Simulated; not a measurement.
# Timings for C2H4FNaSi: HF and r²SCAN

C2H4FNaSi has 9 atoms, and is taken here as neutral and with spin multiplicity 1. A run at the r²SCAN-D4/def2-SVP level (95 basis functions) finished in 1.5 s, on 2 threads of an Intel Xeon at 2.7 GHz.

Neighbour distances include: Na–Si 2.78 Å, Si–F 1.64 Å, Si–C 1.89 Å, Na–C 2.56 to 2.79 Å. Single points, run with an electronic-structure code. Each run used 2 threads of an Intel Xeon at 2.7 GHz.

| Method | Basis | Energy (hartree) | Wall time | Notes |
| --- | --- | --- | --- | --- |
| r²SCAN-D4 | def2-SVP (95 functions) | −629.72755 | 1.5 s | no search from other starts |
| HF | STO-3G (37 functions) | −620.44923 | 0.20 s |  |

No ratio is drawn from the two times, since the runs differ in settings.

The r²SCAN-D4/def2-SVP run was launched with `dft run input.yaml --threads 2 --pin off --max-ram 4350MiB --events-out events.jsonl --progress --plain --runs-dir runs`.

Each time is the wall time of a single run on a host shared with other jobs, which makes it rough. The program was a development build of December 2026, and later builds may differ in speed. Unless noted, its times include a search for a lower state from other starts. Results belong to these settings; their convergence is not shown here.
